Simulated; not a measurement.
# How long does CCSD(T) take for C4H7FSi2?

C4H7FSi2 (SMILES C=C[SiH2]C#C[SiH2]F) has 14 atoms, and is taken here as neutral and with spin multiplicity 1. A run at the CCSD(T)/def2-SVP level (141 basis functions) needed 24 s, on 4 threads of an Arm Neoverse V1. Every run below took under a minute.

Neighbour distances include: Si–F 1.64 Å, Si–C 1.83 to 1.87 Å, C–C 1.24 to 1.35 Å, Si–H 1.50 Å. Single points, computed with an electronic-structure code. Hardware for each run: 4 threads of an Arm Neoverse V1.
- MP2 (def2-TZVPP, 337 functions; 15 frozen orbitals): 11 s; energy −834.09536 hartree, correlation energy −1.10852 hartree
- CCSD(T) (def2-SVP, 141 functions; 15 frozen orbitals): 24 s; energy −833.45639 hartree, correlation energy −0.98299 hartree

No cost ratio is given, since the runs differ in settings.

Another geometry was used too. Neighbour distances include: Si–F 1.61 Å, Si–C 1.85 to 1.89 Å, C–C 1.21 to 1.32 Å, Si–H 1.46 to 1.47 Å. Single point, computed with an electronic-structure code. Settings: def2-SVP (141 functions); no search from other starts. r²SCAN-D4 took 1.7 s on 4 threads of an Arm Neoverse V1. Result: energy −834.87322 hartree.

The CCSD(T)/def2-SVP run was launched with `dft run input.yaml --threads 4 --pin off --max-ram 7830MiB --events-out events.jsonl --progress --plain --runs-dir runs`.

Times are wall-clock times, each measured once on a host shared with other jobs, which makes it rough. The times of the program are those of a development build of December 2026. Unless noted, its times include a search for a lower state from other starts. Results belong to these settings; their convergence is not shown here.
